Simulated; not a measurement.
# The cost of calculations on C4H2F4O

C4H2F4O (SMILES C=C(C(=O)F)C(F)(F)F) has 11 atoms, and is taken here as neutral and with spin multiplicity 1. A run at the CCSD(T)/def2-SVP level (136 basis functions) finished in 38 s, on 4 threads of an Arm Neoverse V1. Every run below took under a minute.

Neighbour distances: C–F 1.33 to 1.34 Å, C–O 1.18 Å, C–C 1.34 to 1.51 Å, C–H 1.09 Å. Single points, run with an electronic-structure code. Each run used 4 threads of an Arm Neoverse V1.
- PBE0 (def2-SVPD, 211 functions; also forces): 5.4 s; energy −627.15268 hartree, HOMO–LUMO gap 6.89 eV, dipole 3.75 D
- MP2 (def2-TZVPP, 307 functions; 9 frozen orbitals): 8.4 s; energy −627.35374 hartree, correlation energy −1.83048 hartree
- CCSD(T) (def2-SVP, 136 functions; 9 frozen orbitals): 38 s; energy −626.25043 hartree, correlation energy −1.48904 hartree

No ratio to PBE0/def2-SVPD is drawn for MP2/def2-TZVPP or CCSD(T)/def2-SVP, since the runs differ in settings.

Another geometry was used too. Neighbour distances: C–F 1.34 to 1.35 Å, C–O 1.18 Å, C–C 1.33 to 1.51 Å, C–H 1.08 Å. Single point, computed with an electronic-structure code. Settings: def2-SVP (136 functions); no search from other starts. r²SCAN-D4 took 1.8 s on 4 threads of an Arm Neoverse V1. Result: energy −627.45755 hartree.

The CCSD(T)/def2-SVP run was launched with `dft run input.yaml --threads 4 --pin off --max-ram 7830MiB --events-out events.jsonl --progress --plain --runs-dir runs`.

Times are wall-clock times, each measured once on a shared host, where other jobs can slow it. The program was a development build of December 2026, and later builds may differ in speed. Unless noted, its times include a search for a lower state from other starts. The results hold for the settings shown, and need not be converged.
